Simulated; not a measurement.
# AlSiPH2F: results and run times by method

AlSiPH2F has 6 atoms, and is taken here with a charge of +1 and with spin multiplicity 1. A run at the r²SCAN-D4/def2-SVP level (78 basis functions) needed 3.9 s, on 1 thread of an AMD EPYC (Zen 3). Every run below took under ten seconds.

Neighbour distances include: Si–P 2.07 Å, Al–P 2.37 Å, Al–Si 2.89 Å, Al–F 1.63 Å. Single points, computed with an electronic-structure code. Each run used 1 thread of an AMD EPYC (Zen 3).
- r²SCAN-D4 (def2-SVP, 78 functions; no search from other starts): 3.9 s; energy −973.57429 hartree, HOMO–LUMO gap 2.97 eV
- HF (STO-3G, 34 functions): 0.55 s; energy −960.51880 hartree

No ratio is drawn from the two times, since the runs differ in settings.

The r²SCAN-D4/def2-SVP run was launched with `dft run input.yaml --threads 1 --pin off --max-ram 2610MiB --events-out events.jsonl --progress --plain --runs-dir runs`.

Each time is the wall time of a single run on a host shared with other jobs, which makes it rough. The program was a development build of December 2026, and later builds may differ in speed. Unless noted, its times include a search for a lower state from other starts. Results belong to these settings; their convergence is not shown here.
